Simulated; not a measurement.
# The cost of calculations on Sr2

Sr2 (SMILES [Sr][Sr]) has 2 atoms, and is taken here as neutral and with spin multiplicity 1. A geometry optimisation at the B2PLYP/def2-TZVPP level (80 basis functions) took 9.2 s, on 2 threads of a virtual AMD Turin (Zen 5).

Neighbour distances at the start: Sr–Sr 4.71 Å. Geometry optimisations, computed with an electronic-structure code. Settings: def2-TZVPP (80 functions); core potential. Hardware for each run: 2 threads of a virtual AMD Turin (Zen 5).

| Method | Energy (hartree) | Wall time | Notes |
| --- | --- | --- | --- |
| PBE-D4 | −61.38093 | 3.8 s |  |
| r²SCAN-D4 | −61.38549 | 5.6 s |  |
| B3LYP-D4 | −61.41842 | 2.5 s |  |
| B2PLYP | −61.25715 | 9.2 s | no frozen orbitals |

No ratio to PBE-D4 is drawn for r²SCAN-D4, B3LYP-D4 or B2PLYP, because of possibly different numbers of steps.

The B2PLYP run was launched with `dft run input.yaml --threads 2 --pin off --max-ram 5120MiB --backend cpu --events-out ev --progress --plain --runs-dir out`.

Each time is the wall time of a single run on a host shared with other jobs, which makes it rough. The program was a development build of December 2026, and later builds may differ in speed. Unless noted, its times include a search for a lower state from other starts. The results hold for the settings shown, and need not be converged.
